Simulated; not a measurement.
# Mo24CuS48 at 3 levels of theory: results, times and hardware

The system is a supercell of composition Mo24CuS48 with a charge of −1 per cell. A run at the HSE06 level (73 atoms, 1×1×1 shifted k mesh) took 68 s, on one NVIDIA H100 GPU and 4 threads of an AMD EPYC 7R13 (Zen 3), building on an earlier run. Every run below took under five minutes.

Cell: 73 atoms, edges of 10.816, 10.816 and 12.083 Å, angles of 90°, 90° and 120°, 16.77 Å³ per atom. Single points with forces, computed with an electronic-structure code. Settings: spin-polarised; total moment held. Each one ran with one NVIDIA H100 GPU and 4 threads of an AMD EPYC 7R13 (Zen 3).
- PBE (plane waves to 420 eV with PAW (an earlier set); 2×2×2 shifted mesh; started from an earlier run; also populations, field gradients and analysis of states): 24 s; no gap, largest force 0.126 eV/Å, net moment 2.00 μB
- r²SCAN (plane waves to 500 eV with PAW (an earlier set); 1×1×1 shifted mesh): 9.9 s; no gap, largest force 0.228 eV/Å, net moment 2.00 μB
- HSE06 (plane waves to 420 eV with PAW (an earlier set); 1×1×1 shifted mesh; started from an earlier run; also populations, field gradients and analysis of states): 68 s; largest force 0.604 eV/Å

No ratio to PBE is drawn for r²SCAN or HSE06, since the runs differ in settings. At one k point in this cell, the results of HSE06 may be off.

Each time is the wall time of a single run on a shared host, where other jobs can slow it. Other jobs may have used the GPU too. The program was a development build of December 2026, and later builds may differ in speed. With spin, its times can include a search for a lower state. The 1×1×1 mesh is coarse, and a denser one would cost more. Results belong to these settings; their convergence is not shown here.
